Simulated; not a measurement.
What PBE0 and CCSD(T) cost for CH4BrSiSn

CH4BrSiSn has 8 atoms, and is taken here with a charge of +1 and with spin multiplicity 1. A run at the CCSD(T)/def2-SVP level (110 basis functions) finished in 18 s, on 2 threads of an Arm Neoverse V1. Every run below took under a minute.

Neighbour distances include: Sn–Br 2.79 Å, Sn–C 2.22 Å, Si–Br 2.37 Å, Si–C 1.85 Å. Single points, computed with an electronic-structure code. Settings: core potential. Hardware for each run: 2 threads of an Arm Neoverse V1.

Method   Basis                       Energy (hartree)  Correlation energy (hartree)  HOMO–LUMO gap (eV)  Wall time  Notes
PBE0     def2-TZVPD (229 functions)  −3117.82594       –                             4.19                14 s       also forces
MP2      def2-TZVPP (227 functions)  −3115.60456       −0.85562                      –                   9.6 s      19 frozen orbitals
CCSD(T)  def2-SVP (110 functions)    −3114.87719       −0.60028                      –                   18 s       19 frozen orbitals

No ratio to PBE0/def2-TZVPD is drawn for MP2/def2-TZVPP or CCSD(T)/def2-SVP, since the runs differ in settings.

The CCSD(T)/def2-SVP run was launched with:
    dft run input.yaml --threads 2 --pin off --max-ram 4350MiB --events-out events.jsonl --progress --plain --runs-dir runs

Times are wall-clock times, each measured once on a host shared with other jobs, which makes it rough. The program was a development build of December 2026, and later builds may differ in speed. Unless noted, its times include a search for a lower state from other starts. Results belong to these settings; their convergence is not shown here.
